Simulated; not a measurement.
Timings for Li20H20: PBE and PBE0

Li20H20 has 40 atoms, and is taken here with a charge of −1 and with spin multiplicity 2. A run at the PBE0-D4/def2-TZVP level (400 basis functions) needed 77 s, on 4 threads of an AMD EPYC 7R43 (Zen 3). Every run below took under five minutes.

Neighbour distances: Li–Li 2.54 to 2.76 Å, Li–H 1.80 to 1.98 Å. Single points, computed with an electronic-structure code. Settings: def2-TZVP (400 functions); unrestricted; no search from other starts. Hardware for each run: 4 threads of an AMD EPYC 7R43 (Zen 3).

Method   Energy (hartree)  Wall time  Notes
PBE-D4   −162.43562        30 s       started from an earlier run
PBE0-D4  −162.55253        77 s

No cost ratio is given, since the runs differ in settings. The highest filled level lies above zero in at least one run, where the extra charge is then held only by the finite basis.

The PBE0-D4 run was launched with:
    dft run in.yaml --threads 4 --pin off --events-out ev --progress --plain --max-ram 6963MiB

Each time is the wall time of a single run on a host shared with other jobs, which makes it rough. The times of the program are those of a development build of December 2026. Results belong to these settings; their convergence is not shown here.
